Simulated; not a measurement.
# CH11N4OTa at 10 levels of theory: results, times and hardware

CH11N4OTa has 18 atoms, and is taken here as neutral and with spin multiplicity 1. A run at the CCSD(T)/def2-TZVP level (285 basis functions) took 5.8 min, on 8 threads of an AMD EPYC 7R13 (Zen 3). Every run below took under ten minutes.

Neighbour distances include: Ta–O 1.94 Å, Ta–N 1.99 to 2.01 Å, C–O 1.37 Å, N–H 1.01 to 1.02 Å. Single points, computed with an electronic-structure code. Settings: core potential. Each one ran with 8 threads of an AMD EPYC 7R13 (Zen 3).

| Method | Basis | Energy (hartree) | Dipole (D) | Wall time | Notes |
| --- | --- | --- | --- | --- | --- |
| LDA | def2-TZVPP | −393.48099 | 0.54 | 2.2 s | also forces |
| PBE-D4 | def2-TZVPP | −395.96364 | 0.54 | 2.8 s | also forces |
| B97M-V | def2-TZVPP | −396.26577 | 0.60 | 9.1 s | also forces |
| r²SCAN-D4 | def2-TZVPP | −396.17493 | 0.56 | 4.8 s | also forces |
| B3LYP-D4 | def2-TZVPP | −396.37231 | 0.57 | 5.4 s | also forces |
| PBE0-D4 | def2-TZVPP | −395.92746 | 0.59 | 5.5 s | also forces |
| ωB97M-V | def2-TZVPP | −396.09099 | 0.59 | 11 s | also forces |
| PBE-QIDH | def2-TZVPP | −395.77115 | – | 7.8 s |  |
| MP2 | def2-TZVPP | −395.32145 | – | 5.5 s |  |
| CCSD(T) | def2-TZVP (285 functions) | −395.33148 | – | 5.8 min |  |

On like hardware and at like settings, r²SCAN-D4/def2-TZVPP took about 1.7 times as long as PBE-D4/def2-TZVPP, and ωB97M-V/def2-TZVPP about 4.0 times. No ratio to PBE-D4/def2-TZVPP is drawn for PBE-QIDH/def2-TZVPP, MP2/def2-TZVPP or CCSD(T)/def2-TZVP, since the runs differ in settings.

The CCSD(T)/def2-TZVP run was launched with `dft run input.yaml --threads 8 --pin off --max-ram 18432MiB --backend cpu --events-out ev --progress --plain --runs-dir out`.

Each time is the wall time of a single run on a host shared with other jobs, which makes it rough. The times of the program are those of a development build of December 2026. Unless noted, its times include a search for a lower state from other starts. Results belong to these settings; their convergence is not shown here.
